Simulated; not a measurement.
# AlSi2NH8O: results and run times by method

AlSi2NH8O (SMILES [AlH2][NH][SiH2]O[SiH3]) has 13 atoms, and is taken here as neutral and with spin multiplicity 1. A run at the CCSD(T)/def2-TZVPP level (300 basis functions) took 5.3 min, on 4 threads of an Arm Neoverse V1. Every run below took under ten minutes.

Neighbour distances include: Si–O 1.63 to 1.64 Å, Si–N 1.71 Å, Al–N 1.79 Å, Si–H 1.48 to 1.49 Å. Single points, computed with an electronic-structure code. Each one ran with 4 threads of an Arm Neoverse V1.

| Method | Basis | Energy (hartree) | Correlation energy (hartree) | HOMO–LUMO gap (eV) | Dipole (D) | Wall time | Notes |
| --- | --- | --- | --- | --- | --- | --- | --- |
| PBE-D4 | def2-TZVPP (300 functions) | −955.82485 | – | 5.06 | 1.14 | 3.9 s | also forces |
| r²SCAN-D4 | def2-TZVPP (300 functions) | −956.27613 | – | 5.70 | 1.16 | 8.0 s | also forces |
| PBE0-D4 | def2-TZVPP (300 functions) | −955.91774 | – | 7.14 | – | 5.5 s |  |
| ωB97M-V | def2-TZVPP (300 functions) | −956.30996 | – | 11.08 | 1.17 | 19 s | also forces |
| ωB97X-V | def2-TZVPP (300 functions) | −956.25253 | – | 11.46 | – | 12 s |  |
| B2PLYP | def2-TZVPP (300 functions) | −955.97554 | – | – | – | 9.0 s | 17 frozen orbitals |
| MP2 | def2-QZVPP (564 functions) | −954.86922 | −0.83303 | – | – | 37 s | 17 frozen orbitals |
| CCSD(T) | def2-TZVPP (300 functions) | −954.86139 | −0.85861 | – | – | 5.3 min | 17 frozen orbitals |

At the same numerical settings on the same kind of machine, r²SCAN-D4/def2-TZVPP took about 2.0 times as long as PBE-D4/def2-TZVPP, and ωB97M-V/def2-TZVPP about 4.9 times. No ratio to PBE-D4/def2-TZVPP is drawn for the other higher levels, since the runs differ in settings.

The CCSD(T)/def2-TZVPP run was launched with `dft run in.yaml --threads 4 --pin off --events-out ev --progress --plain --max-ram 10444MiB`.

Times are wall-clock times, each measured once on a shared host, where other jobs can slow it. The program was a development build of December 2026, and later builds may differ in speed. Unless noted, its times include a search for a lower state from other starts. The results hold for the settings shown, and need not be converged.
